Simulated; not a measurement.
C2H7BS2: results and run times by method

C2H7BS2 has 12 atoms, and is taken here with a charge of +1 and with spin multiplicity 2. A run at the RPA@HF/pcseg-2 level (256 basis functions) needed 44 s, on 4 threads of an Intel Xeon Platinum 8488C (Sapphire Rapids). Every run below took under a minute.

Neighbour distances include: S–S 2.05 Å, B–S 1.91 to 2.08 Å, B–C 1.58 Å, S–H 1.35 Å. Single points, computed with an electronic-structure code. Each one ran with 4 threads of an Intel Xeon Platinum 8488C (Sapphire Rapids).

Method   Basis                         Energy (hartree)  Correlation energy (hartree)  Wall time  Notes
LC-ωPBE  x2c-TZVPPall (275 functions)  −903.34494        –                             15 s       unrestricted
RPA@HF   pcseg-2 (256 functions)       −900.43701        −1.11271                      44 s       no frozen orbitals; restricted open-shell

No ratio is drawn from the two times, since the runs differ in settings.

The RPA@HF/pcseg-2 run was launched with:
    dft run in.yaml --threads 4 --pin off --events-out ev --progress --plain --max-ram 10444MiB

Each time is the wall time of a single run on a shared host, where other jobs can slow it. The program was a development build of December 2026, and later builds may differ in speed. Unless noted, its times include a search for a lower state from other starts. Results belong to these settings; their convergence is not shown here.
